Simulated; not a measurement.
# The cost of calculations on KCd

The system is a crystal of composition KCd. A relaxation of cell and atoms at the r²SCAN level (4 atoms, 10×10×10 k mesh) needed 2.1 min, on 1 thread of an Arm Neoverse V1. Every run below took under five minutes.

Starting cell: 4 atoms, space group Fd-3m, edges of 5.392 Å, angles of 60°, 27.72 Å³ per atom. Relaxation of cell and atoms, computed with an electronic-structure code. Settings: plane waves to 500 eV with PAW; a 10×10×10 k mesh; no spin polarisation. r²SCAN took 2.1 min on 1 thread of an Arm Neoverse V1. Result: relaxed volume 33.80 Å³/atom, no gap.

Starting cell: 4 atoms, space group Fd-3m, edges of 5.462 Å, angles of 60°, 28.80 Å³ per atom. Relaxation of cell and atoms, computed with an electronic-structure code. Settings: plane waves to 420 eV with PAW; a 4×4×4 k mesh; no spin polarisation. PBE took 3.4 s on 2 threads of an Intel Xeon Platinum 8581C (Emerald Rapids). Result: relaxed volume 35.31 Å³/atom, no gap.

The r²SCAN run was launched with `dft run input.yaml --threads 1 --pin off --max-ram 2560MiB --backend cpu --events-out ev --progress --plain --runs-dir out`.

Each time is the wall time of a single run on a shared host, where other jobs can slow it. The program was a development build of December 2026, and later builds may differ in speed. Results belong to these settings; their convergence is not shown here.
